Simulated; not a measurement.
# The cost of calculations on AlSi2HF3

AlSi2HF3 (SMILES [F][Al+][SiH]=[Si](F)F) has 7 atoms, and is taken here with a charge of +1 and with spin multiplicity 3, which need not be its ground state. A run at the PBE0/def2-TZVPD level (258 basis functions) took 15 s, on 2 threads of an Intel Xeon 6975P-C (Granite Rapids). Every run below took under a minute.

Neighbour distances include: Si–Si 2.29 Å, Al–Si 2.38 Å, Si–F 1.58 to 1.59 Å, Al–F 1.63 Å. Single point, run with an electronic-structure code. Settings: def2-TZVPD (258 functions); unrestricted. PBE0 took 15 s on 2 threads of an Intel Xeon 6975P-C (Granite Rapids). Result: energy −1120.84976 hartree.

Another geometry was used too. Neighbour distances include: Si–Si 2.28 Å, Al–Si 2.36 Å, Si–F 1.59 Å, Al–F 1.63 Å. Single point, run with an electronic-structure code. Settings: def2-SVP (101 functions); unrestricted; no search from other starts. r²SCAN-D4 took 2.2 s on 2 threads of an Intel Xeon 6975P-C (Granite Rapids). Result: energy −1120.60693 hartree.

The PBE0/def2-TZVPD run was launched with `dft run input.yaml --threads 2 --pin off --max-ram 4350MiB --events-out events.jsonl --progress --plain --runs-dir runs`.

Each time is the wall time of a single run on a shared host, where other jobs can slow it. The times of the program are those of a development build of December 2026. Unless noted, its times include a search for a lower state from other starts. The results hold for the settings shown, and need not be converged.
